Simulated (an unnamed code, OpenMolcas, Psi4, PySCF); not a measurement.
# What PBE and CCSD(T) cost for C2H5NO

C2H5NO has 9 atoms, and is taken here with a charge of +1 and with spin multiplicity 2. A run at the CCSD(T)/cc-pVDZ level (81 basis functions) finished in 76 s in the unnamed code, on 1 thread of an Arm Neoverse V2.

Neighbour distances: C–O 1.21 Å, C–N 1.35 to 1.44 Å, N–H 1.01 Å, C–H 1.09 to 1.11 Å. Single points, run with the unnamed code. Settings: cc-pVDZ (81 functions); unrestricted. Hardware for each run: 1 thread of an Arm Neoverse V2.

| Method | Energy (hartree) | Correlation energy (hartree) | Wall time | Notes |
| --- | --- | --- | --- | --- |
| PBE | −208.61641 | – | 15 s |  |
| revPBE | −208.80823 | – | 16 s |  |
| r²SCAN | −208.74863 | – | 43 s |  |
| HF | −207.67375 | – | 6.0 s |  |
| B3LYP | −208.85872 | – | 30 s |  |
| PBE0 | −208.62286 | – | 31 s |  |
| ωB97M-V | −208.76819 | – | 2.6 min |  |
| PBE-QIDH | −208.53267 | – | 20 s | 4 frozen orbitals |
| MP2 | −208.23024 | −0.55649 | 4.8 s | 4 frozen orbitals |
| RPA@PBE | −208.57579 | −0.97642 | 28 s | 4 frozen orbitals |
| CCSD(T) | −208.30828 | −0.63454 | 76 s | 4 frozen orbitals |

No ratio to PBE is drawn for the higher levels, because of different settings or searches for a lower state. ⟨S²⟩ of the unrestricted determinant reaches 0.99, against 0.75 for a pure spin state. MP2 gives 88 % of the correlation energy of CCSD(T).

The geometry is the same as above. Single points, computed with Psi4 1.11. Settings: cc-pVDZ (81 functions); unrestricted.

| Method | Energy (hartree) | Correlation energy (hartree) | Hardware | Notes |
| --- | --- | --- | --- | --- |
| PBE | −208.61641 | – | 1 thread, Intel Xeon Platinum 8488C (Sapphire Rapids) | also forces |
| r²SCAN | −208.74864 | – | 1 thread, Intel Xeon Platinum 8488C (Sapphire Rapids) | also forces |
| HF | −207.67375 | – | 1 thread, AMD EPYC 9R45 (Zen 5) |  |
| PBE0 | −208.62264 | – | 1 thread, Intel Xeon Platinum 8375C (Ice Lake) | also forces |
| B2PLYP | −208.64750 | – | 1 thread, AMD EPYC 9R45 (Zen 5) | 4 frozen orbitals; density fitting for correlation |
| MP2 | −208.23024 | −0.55649 | 1 thread, AMD EPYC 9R45 (Zen 5) | 4 frozen orbitals |
| MP3 | −208.26708 | −0.59333 | 1 thread, Intel Xeon at 2.5 GHz (Skylake/Cascade Lake) | 4 frozen orbitals |
| CCSD | −208.28926 | −0.61551 | 1 thread, AMD EPYC 9R45 (Zen 5) | 4 frozen orbitals |

⟨S²⟩ of the unrestricted determinant reaches 0.99, against 0.75 for a pure spin state. MP2 gives 90 % of the correlation energy of CCSD. The T1 diagnostic reaches 0.047, so coupled cluster is less dependable here than usual.

The geometry is the same as above. Single points, run with PySCF 2.14.0. Settings: cc-pVDZ (81 functions); unrestricted.

| Method | Energy (hartree) | Correlation energy (hartree) | Hardware | Notes |
| --- | --- | --- | --- | --- |
| PBE | −208.61641 | – | 1 thread, Arm Neoverse V1 |  |
| TPSS | −208.90042 | – | 1 thread, Arm Neoverse V1 |  |
| ωB97M-V | −208.76819 | – | 1 thread, Arm Neoverse N1 |  |
| B2PLYP | −208.64750 | – | 1 thread, Arm Neoverse N1 | 4 frozen orbitals |
| CCSD(T) | −208.30828 | −0.63454 | 1 thread, Arm Neoverse V1 | 4 frozen orbitals |

⟨S²⟩ of the unrestricted determinant reaches 0.99, against 0.75 for a pure spin state.

The geometry is the same as above. Single points, run with OpenMolcas 26.06. Settings: cc-pVDZ (81 functions); unrestricted. Hardware for each run: 1 thread of an Arm Neoverse V1.

| Method | Energy (hartree) |
| --- | --- |
| PBE | −208.61641 |
| r²SCAN | −208.74862 |
| HF | −207.67375 |
| B3LYP | −208.85872 |

⟨S²⟩ of the unrestricted determinant reaches 0.99, against 0.75 for a pure spin state.

The CCSD(T) (unnamed code) run was launched with `dft run job.yaml --threads 1 --pin off --max-ram 3480MiB --events-out events.jsonl --progress --plain --runs-dir runs`.

Each time is the wall time of a single run on a shared host, where other jobs can slow it. The unnamed code was a development build of December 2026, and later builds may differ in speed. Unless noted, its times include a search for a lower state from other starts. The results hold for the settings shown, and need not be converged.
